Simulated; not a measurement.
The cost of calculations on Li2

Li2 has 2 atoms, and is taken here with a charge of −1 and with spin multiplicity 2. A run at the RPA@PBE/aug-cc-pVTZ level (92 basis functions) took 22 s, on 1 thread of an Arm Neoverse V1.

No bond of normal length joins Li and Li, which come within 3.25 Å. Single points, run with an electronic-structure code. Settings: unrestricted. Hardware for each run: 1 thread of an Arm Neoverse V1.

Method   Basis                       Energy (hartree)  Correlation energy (hartree)  Wall time  Notes
PBE      aug-cc-pVTZ (92 functions)  −14.97337         –                             16 s
B97M-V   aug-cc-pVTZ (92 functions)  −15.06549         –                             98 s
r²SCAN   aug-cc-pVTZ (92 functions)  −15.00865         –                             46 s
HF       aug-cc-pVTZ (92 functions)  −14.88991         –                             1.4 s
B3LYP    aug-cc-pVTZ (92 functions)  −15.03301         –                             15 s
PBE0     aug-cc-pVTZ (92 functions)  −14.98326         –                             14 s
ωB97M-V  aug-cc-pVTZ (92 functions)  −14.98693         –                             23 s
B2PLYP   aug-cc-pVTZ (92 functions)  −14.98239         –                             14 s       2 frozen orbitals
RPA@PBE  aug-cc-pVTZ (92 functions)  −14.96236         −0.08351                      22 s       2 frozen orbitals
CCSDT    6-31G* (30 functions)       −14.90619         −0.02868                      30 s       no frozen orbitals; no search from other starts; also forces

No ratio to PBE/aug-cc-pVTZ is drawn for the higher levels, because of different settings or searches for a lower state. The highest filled level lies above zero in at least one run, where the extra charge is then held only by the finite basis. ⟨S²⟩ of the unrestricted determinant reaches 1.32, against 0.75 for a pure spin state. The T1 diagnostic reaches 0.090, so coupled cluster is less dependable here than usual.

The RPA@PBE/aug-cc-pVTZ run was launched with:
    dft run in.yaml --threads 1 --pin off --events-out ev --progress --plain --max-ram 2393MiB

Times are wall-clock times, each measured once on a host shared with other jobs, which makes it rough. The times of the program are those of a development build of December 2026. Unless noted, its times include a search for a lower state from other starts. The results hold for the settings shown, and need not be converged.
